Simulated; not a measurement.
# Timings for C7H9N: B97 and B3LYP

C7H9N (SMILES N#CC1=CCCCC1) has 17 atoms, and is taken here as neutral and with spin multiplicity 3, which need not be its ground state. A run at the B3LYP-D4/def2-TZVP level (302 basis functions) took 13 s, on 4 threads of an Intel Xeon Platinum 8375C (Ice Lake).

Neighbour distances: C–N 1.15 Å, C–C 1.34 to 1.52 Å, C–H 1.09 to 1.10 Å. Single point with forces, run with an electronic-structure code. Settings: aug-cc-pVTZ (575 functions); unrestricted. B97 took 4.8 s on one NVIDIA H100 GPU and 2 threads of an AMD EPYC 7R13 (Zen 3). Result: energy −326.75595 hartree, dipole 4.88 D.

Another geometry was used too. Neighbour distances: C–N 1.15 Å, C–C 1.34 to 1.53 Å, C–H 1.08 to 1.10 Å. Single point with forces, run with an electronic-structure code. Settings: def2-TZVP (302 functions); unrestricted. B3LYP-D4 took 13 s on 4 threads of an Intel Xeon Platinum 8375C (Ice Lake). Result: energy −326.90582 hartree, dipole 4.84 D.

The B3LYP-D4/def2-TZVP run was launched with `dft run input.yaml --threads 4 --pin off --max-ram 11264MiB --backend cpu --events-out ev --progress --plain --runs-dir out`.

Each time is the wall time of a single run on a shared host, where other jobs can slow it. Other jobs may have used the GPU too. The program was a development build of December 2026, and later builds may differ in speed. Unless noted, its times include a search for a lower state from other starts. The results hold for the settings shown, and need not be converged.
